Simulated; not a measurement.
C2HFIn at 3 levels of theory: results, times and hardware

C2HFIn (SMILES [CH-]=[C-][In+][F]) has 5 atoms, and is taken here with a charge of −1 and with spin multiplicity 3, which need not be its ground state. A run at the CCSD(T)/def2-SVPD level (103 basis functions) finished in 80 s, on 1 thread of an Arm Neoverse V1. Every run below took under five minutes.

Neighbour distances: In–F 2.06 Å, In–C 2.14 Å, C–C 1.24 Å, C–H 1.07 Å. Single points, run with an electronic-structure code. Settings: unrestricted; core potential. Each one ran with 1 thread of an Arm Neoverse V1.

Method   Basis                        Energy (hartree)  Correlation energy (hartree)  Wall time  Notes
MP2      def2-TZVPPD (187 functions)  −365.82492        −0.82068                      30 s       7 frozen orbitals
CCSD(T)  def2-SVPD (103 functions)    −365.37070        −0.57716                      80 s       7 frozen orbitals

No cost ratio is given, since the runs differ in settings.

Another geometry was used too. Neighbour distances: In–F 2.10 Å, In–C 2.33 Å, C–C 1.24 Å, C–H 1.08 Å. Single point, computed with an electronic-structure code. Settings: def2-TZVPD (179 functions); unrestricted; core potential. PBE0 took 15 s on 1 thread of an Arm Neoverse V1. Result: energy −366.61572 hartree.

The CCSD(T)/def2-SVPD run was launched with:
    dft run input.yaml --threads 1 --pin off --max-ram 2610MiB --events-out events.jsonl --progress --plain --runs-dir runs

Times are wall-clock times, each measured once on a shared host, where other jobs can slow it. The program was a development build of December 2026, and later builds may differ in speed. Unless noted, its times include a search for a lower state from other starts. Results belong to these settings; their convergence is not shown here.
